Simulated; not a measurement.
Timings for C5H8GeO: r²SCAN and PBE0

C5H8GeO (SMILES C#C[C]1([GeH3])COC1) has 15 atoms, and is taken here as neutral and with spin multiplicity 3, which need not be its ground state. A run at the PBE0/def2-SVPD level (225 basis functions) needed 4.4 min, on 2 threads of an AMD EPYC (Zen 3). Every run below took under five minutes.

Neighbour distances include: Ge–C 1.98 Å, C–O 1.42 Å, C–C 1.21 to 1.55 Å, Ge–H 1.54 Å. Single point, computed with an electronic-structure code. Settings: def2-SVPD (225 functions); unrestricted. PBE0 took 4.4 min on 2 threads of an AMD EPYC (Zen 3). Result: energy −2346.22818 hartree.

Another geometry was used too. Neighbour distances include: Ge–C 1.99 Å, C–O 1.42 to 1.43 Å, C–C 1.20 to 1.54 Å, Ge–H 1.49 to 1.50 Å. Single point, run with an electronic-structure code. Settings: def2-SVP (156 functions); unrestricted; no search from other starts. r²SCAN-D4 took 32 s on 2 threads of an AMD EPYC (Zen 3). Result: energy −2346.61953 hartree.

The PBE0/def2-SVPD run was launched with:
    dft run input.yaml --threads 2 --pin off --max-ram 5220MiB --events-out events.jsonl --progress --plain --runs-dir runs

Each time is the wall time of a single run on a host shared with other jobs, which makes it rough. The program was a development build of December 2026, and later builds may differ in speed. Unless noted, its times include a search for a lower state from other starts. The results hold for the settings shown, and need not be converged.
